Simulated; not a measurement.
How long does r²SCAN take for Cd16Te15Se?

The system is a periodic cell of composition Cd16Te15Se. A run at the r²SCAN level (32 atoms, 4×4×4 k mesh) finished in 2.8 min, on 8 threads of an Arm Neoverse V1.

Cell: 32 atoms, space group I-43m, edges of 11.195 Å, angles of 109.5°, 33.76 Å³ per atom. Single points with forces, stress and bands on a path, computed with an electronic-structure code. Settings: a 4×4×4 k mesh; no spin polarisation. Each run used 8 threads of an Arm Neoverse V1.

Method  Basis        Gap (eV)  Pressure (GPa)  Largest force (eV/Å)  Wall time
PBEsol  PAW, 420 eV  0.61      0.0             0.003                 12 min
r²SCAN  PAW, 500 eV  1.22      1.4             0.020                 2.8 min

No cost ratio is given, since the runs differ in settings.

The r²SCAN run was launched with:
    dft run input.yaml --threads 8 --pin off --max-ram 22528MiB --backend cpu --events-out ev --progress --plain --runs-dir out

Each time is the wall time of a single run on a host shared with other jobs, which makes it rough. The times of the program are those of a development build of December 2026. Gaps are read on the k mesh, which can miss the band edges. The results hold for the settings shown, and need not be converged.
